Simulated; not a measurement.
C3H2FNa: results and run times by method

C3H2FNa has 7 atoms, and is taken here as neutral and with spin multiplicity 1. A run at the CCSD(T)/def2-SVP level (81 basis functions) needed 7.8 s, on 1 thread of an Arm Neoverse V1.

Neighbour distances include: Na–F 2.18 Å, Na–C 2.28 to 2.62 Å, C–F 1.51 Å, C–C 1.34 to 1.50 Å. Single points, computed with an electronic-structure code. Each one ran with 1 thread of an Arm Neoverse V1.

Method   Basis                       Energy (hartree)  Correlation energy (hartree)  Wall time  Notes
MP2      def2-TZVPP (184 functions)  −376.93885        −0.89636                      5.1 s      5 frozen orbitals
CCSD(T)  def2-SVP (81 functions)     −376.35811        −0.62575                      7.8 s      5 frozen orbitals

No ratio is drawn from the two times, since the runs differ in settings.

The CCSD(T)/def2-SVP run was launched with:
    dft run input.yaml --threads 1 --pin off --max-ram 2610MiB --events-out events.jsonl --progress --plain --runs-dir runs

Times are wall-clock times, each measured once on a host shared with other jobs, which makes it rough. The program was a development build of December 2026, and later builds may differ in speed. Unless noted, its times include a search for a lower state from other starts. Results belong to these settings; their convergence is not shown here.
